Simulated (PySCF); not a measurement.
C5H8N2: results and run times by method

C5H8N2 (SMILES Cc1cnn(C)c1) has 15 atoms, and is taken here as neutral and with spin multiplicity 1. An NMR calculation at the PBE0/pcSseg-1 level (159 basis functions) took 18 s in PySCF, on 1 thread of an Arm Neoverse V1. Every run below took under a minute.

Neighbour distances: N–N 1.33 Å, C–N 1.32 to 1.43 Å, C–C 1.38 to 1.49 Å, C–H 1.07 to 1.09 Å. NMR calculations, run with PySCF 2.14.0 (with in-house routines). Settings: density fitting. Each run used 1 thread of an Arm Neoverse V1.

Method  Basis                         Mean C shielding (ppm)  Mean H shielding (ppm)  HOMO–LUMO gap (eV)  Wall time  Notes
BLYP    pcSseg-1 (159 functions)      88.9                    27.66                   5.20                15 s       continuum solvent, chloroform
B3LYP   ANO-RCC-VDZP (138 functions)  100.4                   27.83                   6.40                32 s       also field gradients
PBE0    pcSseg-1 (159 functions)      97.3                    27.61                   7.32                18 s       also field gradients

No ratio to BLYP/pcSseg-1 is drawn for B3LYP/ANO-RCC-VDZP or PBE0/pcSseg-1, since the runs differ in settings.

Times are wall-clock times, each measured once on a host shared with other jobs, which makes it rough. Results belong to these settings; their convergence is not shown here.
